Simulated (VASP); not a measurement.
# WAu (F-43m) in VASP: a series of runs, part 2 of 2

VASP 6.6.1. Earlier steps stand in the parts before.

## (3) Elastic constants, PBE

INCAR reads:

```
SYSTEM = WAu
  ALGO = Normal
  EDIFF = 1E-8
  ENCUT = 500
  GGA = PE
  GGA_COMPAT = .FALSE.
  IBRION = 6
  ISIF = 3
  ISMEAR = -1
  LASPH = .TRUE.
  LCHARG = .FALSE.
  LREAL = .FALSE.
  LWAVE = .FALSE.
  NELM = 120
  NFREE = 2
  NSW = 1
  POTIM = 0.015
  PREC = Accurate
  SIGMA = 0.05
```

KPOINTS reads:

```
k-points
0
G
  6 6 6
  0 0 0
```

POSCAR reads:

```
WAu
1.0
    0.0000000000      2.7479792600      2.7479792600
    2.7479792600      0.0000000000      2.7479792600
    2.7479792600      2.7479792600      0.0000000000
W Au
1 1
Direct
    0.0000000000      0.0000000000      0.0000000000
    0.7500000000      0.7500000000      0.7500000000
```

Potentials or basis: VASP PAW PBE potentials, release 64 (W_sv, Au).

The run is started by

```bash
> cat potpaw_PBE.64/W_sv/POTCAR potpaw_PBE.64/Au/POTCAR > POTCAR
> mpirun -np 1 vasp_std > vasp.out
```

OUTCAR:

```text
SYSTEM = WAu
   EDIFF = 1E-8
   ENCUT = 500
   GGA = PE
   IBRION = 6
   ISIF = 3
   ISMEAR = -1
   LASPH = .TRUE.
   LREAL = .FALSE.
   NELM = 120
   NFREE = 2
   NSW = 1
   POTIM = 0.015
   PREC = Accurate

 ion  position               nearest neighbor table
   1  0.000  0.000  0.000-   2 2.38   2 2.38   2 2.38   2 2.38
   2  0.750  0.750  0.750-   1 2.38   1 2.38   1 2.38   1 2.38

  LATTYP: Found a face centered cubic cell.
 ALAT       =     5.4959585200

  Lattice vectors:

 A1 = (   0.0000000000,   2.7479792600,   2.7479792600)
 A2 = (   2.7479792600,   0.0000000000,   2.7479792600)
 A3 = (   2.7479792600,   2.7479792600,   0.0000000000)

Analysis of symmetry for initial positions (statically):
=====================================================================
 Subroutine PRICEL returns:
 Original cell was already a primitive cell.

 Routine SETGRP: Setting up the symmetry group for a
 face centered cubic supercell.

 Subroutine GETGRP returns: Found 24 space group operations
 (whereof 24 operations were pure point group operations)
 out of a pool of 48 trial point group operations.

The static configuration has the point symmetry T_d .

Analysis of symmetry for dynamics (positions and initial velocities):
[... 812 lines left out ...]
  -------------------------------------------------------------------------------------
  Total        8.5889650      8.5977144      8.5977144      0.0000000     -0.4794422      0.0000000
  in kB      331.5744565    331.9122243    331.9122243      0.0000000    -18.5087262      0.0000000
  external PRESSURE =     331.7996350 kB  Pullay stress =       0.0000000 kB
[... 17 lines left out ...]
  FREE ENERGIE OF THE ION-ELECTRON SYSTEM (eV)
  ---------------------------------------------------
  free  energy   TOTEN  =       -11.6476802805 eV

  energy  without entropy=      -11.6313691514  energy(sigma->0) =      -11.63952472

 INTERNAL STRAIN TENSORS FROM STRAINED CELLS
 ============================================

 INTERNAL STRAIN TENSOR FOR ION    1 for displacements in x,y,z  (eV/Angst):
          X           Y           Z          XY          YZ          ZX
  --------------------------------------------------------------------------------
  x    -0.00000    -0.00000    -0.00000    -0.00000   -31.96888     0.00000
  y    -0.00000     0.00000    -0.00000     0.00000     0.00000   -31.96974
  z    -0.00000     0.00000     0.00000   -31.97015     0.00000     0.00000

 INTERNAL STRAIN TENSORS FROM DISPLACED ATOMS
 ============================================

 INTERNAL STRAIN TENSOR FOR ION    1 for displacements in x,y,z  (eV/Angst):
          X           Y           Z          XY          YZ          ZX
  --------------------------------------------------------------------------------
  x     0.00000     0.00000     0.00000     0.00000   -31.95014     0.00000
  y     0.00000     0.00000     0.00000     0.00000     0.00000   -31.95014
  z     0.00000     0.00000     0.00000   -31.95014     0.00000     0.00000

 INTERNAL STRAIN TENSOR FOR ION    2 for displacements in x,y,z  (eV/Angst):
          X           Y           Z          XY          YZ          ZX
  --------------------------------------------------------------------------------
  x     0.00000    -0.00000    -0.00000     0.00000    31.95226     0.00000
  y     0.00000    -0.00000     0.00000     0.00000     0.00000    31.95226
  z    -0.00000    -0.00000     0.00000    31.95226     0.00000     0.00000

 Eigenvectors and eigenvalues of the dynamical matrix
 ----------------------------------------------------

   1 f  =    7.564309 THz    47.527957 2PiTHz  252.318197 cm-1    31.283455 meV
             X         Y         Z           dx          dy          dz
      0.000000  0.000000  0.000000     0.269155    0.370063    0.554768
      4.121969  4.121969  4.121969    -0.260071   -0.357574   -0.536046
[... 21 lines left out ...]
   6 f/i=    0.000471 THz     0.002960 2PiTHz    0.015712 cm-1     0.001948 meV
             X         Y         Z           dx          dy          dz
      0.000000  0.000000  0.000000    -0.190689    0.403060    0.532937
      4.121969  4.121969  4.121969    -0.197350    0.417138    0.551551

--------------------------------------------------------------------------------------------------------

 ELASTIC MODULI CONTR FROM IONIC RELAXATION (kBar)
 Direction    XX          YY          ZZ          XY          YZ          ZX
 --------------------------------------------------------------------------------
 XX          -0.0000      0.0000      0.0000      0.0000     -0.0000     -0.0000
 YY           0.0000     -0.0000      0.0000      0.0000      0.0000      0.0000
 ZZ           0.0000      0.0000     -0.0000     -0.0000      0.0000     -0.0000
 XY           0.0000      0.0000     -0.0000  -1770.2550      0.0000     -0.0000
 YZ          -0.0000      0.0000      0.0000      0.0000  -1770.2550      0.0000
 ZX          -0.0000      0.0000     -0.0000     -0.0000      0.0000  -1770.2550
 --------------------------------------------------------------------------------

 TOTAL ELASTIC MODULI (kBar)
 Direction    XX          YY          ZZ          XY          YZ          ZX
 --------------------------------------------------------------------------------
 XX        2037.3312   2585.1534   2585.1534      0.0000      0.0000      0.0000
 YY        2585.1534   2037.3312   2585.1534      0.0000      0.0000     -0.0000
 ZZ        2585.1534   2585.1534   2037.3312     -0.0000      0.0000      0.0000
 XY           0.0000      0.0000     -0.0000    -90.9022      0.0000     -0.0000
 YZ           0.0000      0.0000      0.0000      0.0000    -90.9022      0.0000
 ZX           0.0000     -0.0000      0.0000     -0.0000      0.0000    -90.9022
 --------------------------------------------------------------------------------
```

OSZICAR:

```text
N       E                     dE             d eps       ncg     rms          rms(c)
DAV:   1     0.174416375852E+03    0.17442E+03   -0.13013E+04   512   0.153E+03
DAV:   2    -0.937872073552E+01   -0.18380E+03   -0.18191E+03   680   0.392E+02
DAV:   3    -0.128774985751E+02   -0.34988E+01   -0.34789E+01   568   0.543E+01
DAV:   4    -0.129188399907E+02   -0.41341E-01   -0.41333E-01   632   0.596E+00
[... 214 lines left out ...]
DAV:   5    -0.116476799773E+02    0.62937E-04   -0.35088E-04  1624   0.102E-01    0.112E-02
DAV:   6    -0.116476803239E+02   -0.34665E-06   -0.78705E-06  1792   0.231E-02    0.470E-03
DAV:   7    -0.116476802940E+02    0.29943E-07   -0.22915E-07  1840   0.575E-03    0.153E-03
DAV:   8    -0.116476802771E+02    0.16882E-07   -0.88021E-08  1760   0.282E-03    0.309E-04
DAV:   9    -0.116476802805E+02   -0.33860E-08   -0.63461E-09   872   0.105E-03
  17 F= -.11647680E+02 E0= -.11639525E+02  d E =-.163111E-01
```

Wall time 8.7 min (1 thread of Intel Xeon 8481C, shared host); peak memory 0.22 GiB.

What came out:

* Elastic constants C11, C12, C44: 237, 292, -9 GPa
* Voigt bulk modulus: 273 GPa
* Highest phonon frequency at Γ: 252 cm⁻¹

Phonon frequencies in cm⁻¹ (negative: imaginary):
```tsv
q point	frequencies
(0.000, 0.000, 0.000)	0 0 0 252 252 252
```

Elastic tensor in Voigt notation (GPa, in the Cartesian axes of the cell as first typed):
```
237 292 292   0   0   0
292 237 292   0   0   0
292 292 237   0   0   0
  0   0   0  -9   0   0
  0   0   0   0  -9   0
  0   0   0   0   0  -9
```

Clamped-ion elastic tensor (GPa):
```
237 292 292   0   0   0
292 237 292   0   0   0
292 292 237   0   0   0
  0   0   0 168   0   0
  0   0   0   0 168   0
  0   0   0   0   0 168
```

Pressure term: the cell is under a pressure of 33.2 GPa, the mean of the first three numbers on the first "in kB" line of OUTCAR. That line isn't among those quoted here. By the convention of its IBRION = 6 tables, VASP leaves the pressure out of the nine constants of the upper-left block (C11, C12, …, C33). The slopes of stress against strain, which give the moduli and decide stability, include it. So 33.2 GPa was added to those nine, and the others, such as C44, are unchanged. That makes C11 237 GPa in place of 204, and the Voigt bulk modulus 273 GPa in place of 240. The table in the OUTCAR excerpt is as VASP printed it.

Caveat: the cell is under stress, which shifts elastic constants; the elastic tensor has a negative eigenvalue, so either the cell is unstable as it stands or the mesh is too thin; spin-orbit coupling is left out, which moves the levels of the heavy elements.
